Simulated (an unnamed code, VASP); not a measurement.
# How long does r²SCAN take for Ti?

The system is a crystal of composition Ti. A run at the r²SCAN level (1 atom, 26×26×26 k mesh) finished in 2.6 min in the unnamed code, on 1 thread of an Intel Xeon at 2.5 GHz (Skylake/Cascade Lake).

Cell: 1 atom, space group Fm-3m, edges of 2.907 Å, angles of 120°, 120° and 90°, 17.38 Å³ per atom. Single points with forces, stress, bands on a path, DOS, Bader charges, populations and fields on a grid, run with the unnamed code. Settings: a 26×26×26 k mesh; no spin polarisation. Hardware for each run: 1 thread of an Intel Xeon at 2.5 GHz (Skylake/Cascade Lake).

| Method | Basis | Gap (eV) | Pressure (GPa) | Wall time |
| --- | --- | --- | --- | --- |
| PBE | PAW, 420 eV | none | 0.0 | 70 s |
| r²SCAN | PAW, 500 eV | none | −0.1 | 2.6 min |

No cost ratio is given, since the runs differ in settings.

Starting cell: 2 atoms, space group I4/mmm, edges of 2.946, 2.946 and 4.559 Å, angles of 90°, 19.79 Å³ per atom. Relaxation of cell and atoms, computed with VASP 6.6.1. Settings: plane waves to 600 eV with PAW (Ti_sv); a 6×6×4 k mesh; no spin polarisation. r²SCAN result: relaxed volume 17.46 Å³/atom, no gap.

The r²SCAN (unnamed code) run was launched with `dft run input.yaml --threads 1 --pin off --max-ram 2560MiB --backend cpu --events-out ev --progress --plain --runs-dir out`.

Each time is the wall time of a single run on a shared host, where other jobs can slow it. The times of the unnamed code are those of a development build of December 2026. Results belong to these settings; their convergence is not shown here.
